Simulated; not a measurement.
# Timings for Cd2Se2: PBE, CCSD(T) and more

Cd2Se2 has 4 atoms, and is taken here as neutral and with spin multiplicity 1. A run at the CCSD(T)/def2-SVP level (126 basis functions) took 16 s, on 4 threads of an Arm Neoverse V1, building on an earlier run. Every run below took under a minute.

Neighbour distances: Cd–Cd 2.80 Å, Cd–Se 2.56 Å. Single points, computed with an electronic-structure code. Settings: no search from other starts; core potential; started from an earlier run. Each run used 4 threads of an Arm Neoverse V1.

| Method | Basis | Energy (hartree) | Correlation energy (hartree) | HOMO–LUMO gap (eV) | Wall time | Notes |
| --- | --- | --- | --- | --- | --- | --- |
| BLYP-D4 | def2-TZVP (176 functions) | −5138.74000 | – | 1.10 | 2.4 s |  |
| PBE-D4 | def2-TZVP (176 functions) | −5138.03217 | – | 1.22 | 2.1 s |  |
| B97M-V | def2-TZVP (176 functions) | −5137.84053 | – | 1.44 | 10 s |  |
| r²SCAN-D4 | def2-TZVP (176 functions) | −5138.83026 | – | 1.55 | 6.5 s | also forces |
| HF | def2-TZVP (176 functions) | −5133.51139 | – | 7.54 | 2.4 s |  |
| B3LYP-D4 | def2-TZVP (176 functions) | −5138.92141 | – | 2.39 | 4.3 s |  |
| PBE0-D4 | def2-TZVP (176 functions) | −5138.16045 | – | 2.87 | 4.0 s |  |
| ωB97M-V | def2-TZVP (176 functions) | −5138.33931 | – | 6.45 | 13 s |  |
| MP2 | def2-TZVP (176 functions) | −5135.04135 | −1.52995 | – | 3.8 s | 18 frozen orbitals |
| RPA@PBE | def2-TZVP (176 functions) | −5135.50423 | −2.08205 | – | 6.5 s | 18 frozen orbitals |
| CCSD(T) | def2-SVP (126 functions) | −5134.04245 | −1.20303 | – | 16 s | 18 frozen orbitals |

No ratio to PBE-D4/def2-TZVP is drawn for the higher levels, because of different settings or a start from an earlier run.

The CCSD(T)/def2-SVP run was launched with `dft run in.yaml --threads 4 --pin off --events-out ev --progress --plain --max-ram 3916MiB`.

Times are wall-clock times, each measured once on a shared host, where other jobs can slow it. The times of the program are those of a development build of December 2026. The results hold for the settings shown, and need not be converged.
